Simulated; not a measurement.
# The cost of calculations on CHF3Te

CHF3Te has 6 atoms, and is taken here with a charge of +1 and with spin multiplicity 2. A run at the CCSD(T)/def2-SVP level (87 basis functions) needed 2.2 min, on 1 thread of an Arm Neoverse V2. Every run below took under five minutes.

Neighbour distances: C–Te 2.17 Å, C–F 1.33 to 1.34 Å, Te–H 1.66 Å. Single points, run with an electronic-structure code. Settings: def2-SVP (87 functions); unrestricted; core potential. Hardware for each run: 1 thread of an Arm Neoverse V2.

| Method | Energy (hartree) | Correlation energy (hartree) | Wall time | Notes |
| --- | --- | --- | --- | --- |
| PBE | −605.31204 | – | 9.3 s |  |
| SVWN5 | −603.02655 | – | 5.1 s |  |
| r²SCAN | −605.59401 | – | 22 s |  |
| HF | −603.14621 | – | 3.6 s |  |
| B3LYP | −605.71617 | – | 13 s |  |
| PBE0 | −605.31900 | – | 14 s |  |
| ωB97M-V | −605.51662 | – | 1.8 min |  |
| B2PLYP | −605.09079 | – | 15 s | 8 frozen orbitals |
| MP2 | −603.93026 | −0.78405 | 4.5 s | 8 frozen orbitals |
| CCSD(T) | −603.97287 | −0.82666 | 2.2 min | 8 frozen orbitals |

No ratio to PBE is drawn for the higher levels, because of different settings or searches for a lower state. MP2 gives 95 % of the correlation energy of CCSD(T).

The CCSD(T) run was launched with `dft run input.yaml --threads 1 --pin off --max-ram 2610MiB --events-out events.jsonl --progress --plain --runs-dir runs`.

Each time is the wall time of a single run on a host shared with other jobs, which makes it rough. The program was a development build of December 2026, and later builds may differ in speed. Unless noted, its times include a search for a lower state from other starts. The results hold for the settings shown, and need not be converged.
